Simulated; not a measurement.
# What HF and r²SCAN cost for AlGeNH5OF

AlGeNH5OF has 10 atoms, and is taken here as neutral and with spin multiplicity 1. A run at the r²SCAN-D4/def2-SVP level (117 basis functions) needed 2.5 s, on 2 threads of an Arm Neoverse V1.

Neighbour distances include: Ge–F 1.85 Å, Ge–N 1.81 Å, Al–O 1.64 Å, Al–N 1.83 Å. No bond of normal length joins AlGeNH4OF and H, which come within 0.84 Å. Single points, computed with an electronic-structure code. Each one ran with 2 threads of an Arm Neoverse V1.
- r²SCAN-D4 (def2-SVP, 117 functions; no search from other starts): 2.5 s; energy −2551.68763 hartree
- HF (STO-3G, 47 functions): 0.26 s; energy −2519.26822 hartree

No cost ratio is given, since the runs differ in settings.

The r²SCAN-D4/def2-SVP run was launched with `dft run input.yaml --threads 2 --pin off --max-ram 4350MiB --events-out events.jsonl --progress --plain --runs-dir runs`.

Each time is the wall time of a single run on a host shared with other jobs, which makes it rough. The times of the program are those of a development build of December 2026. Unless noted, its times include a search for a lower state from other starts. Results belong to these settings; their convergence is not shown here.
